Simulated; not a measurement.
# LaIr2Si2: results and run times by method

The system is a crystal of composition LaIr2Si2. A relaxation of cell and atoms at the r²SCAN level (10 atoms, 8×8×4 k mesh) took 1.9 min, on 4 threads of an Arm Neoverse V1. Every run below took under five minutes.

Starting cell: 10 atoms, space group P4/nmm, edges of 4.219, 4.219 and 10.007 Å, angles of 90°, 17.81 Å³ per atom. Relaxations of cell and atoms, run with an electronic-structure code. Settings: an 8×8×4 k mesh; no spin polarisation. Hardware for each run: 4 threads of an Arm Neoverse V1.

| Method | Basis | Relaxed volume (Å³/atom) | Gap (eV) | Wall time |
| --- | --- | --- | --- | --- |
| PBE-D3(BJ) | PAW, 420 eV | 17.29 | none | 76 s |
| PBEsol | PAW, 420 eV | 17.28 | none | 76 s |
| r²SCAN | PAW, 500 eV | 17.61 | none | 1.9 min |

No ratio to PBE-D3(BJ) is drawn for r²SCAN, since the runs differ in settings.

The r²SCAN run was launched with `dft run input.yaml --threads 4 --pin off --max-ram 10240MiB --backend cpu --events-out ev --progress --plain --runs-dir out`.

Times are wall-clock times, each measured once on a shared host, where other jobs can slow it. The program was a development build of December 2026, and later builds may differ in speed. The results hold for the settings shown, and need not be converged.
